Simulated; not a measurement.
In16P16H at 3 levels of theory: results, times and hardware

The system is a supercell of composition In16P16H with a charge of −1 per cell. A run at the HSE06 level (33 atoms, 1×1×1 shifted k mesh) needed 30 s, on one NVIDIA H100 GPU and 2 threads of an AMD EPYC 7R13 (Zen 3), building on an earlier run.

Cell: 33 atoms, edges of 10.232 Å, angles of 109.5°, 24.99 Å³ per atom. Single points with forces, computed with an electronic-structure code. Settings: a 1×1×1 shifted k mesh; no spin polarisation. Hardware for each run: one NVIDIA H100 GPU and 2 threads of an AMD EPYC 7R13 (Zen 3).

Method  Basis        Gap (eV)  Largest force (eV/Å)  Wall time  Notes
PBE     PAW, 550 eV  1.05      0.018                 18 s
r²SCAN  PAW, 500 eV  1.28      0.205                 22 s
HSE06   PAW, 420 eV  –         0.265                 30 s       started from an earlier run; also populations and analysis of states

No ratio to PBE is drawn for r²SCAN or HSE06, since the runs differ in settings. At one k point in this cell, the results of HSE06 may be off.

Times are wall-clock times, each measured once on a shared host, where other jobs can slow it. Other jobs may have used the GPU too. The program was a development build of December 2026, and later builds may differ in speed. Gaps lie between the cell's highest filled and lowest empty level on the k mesh. The 1×1×1 mesh is coarse, and a denser one would cost more. The results hold for the settings shown, and need not be converged.
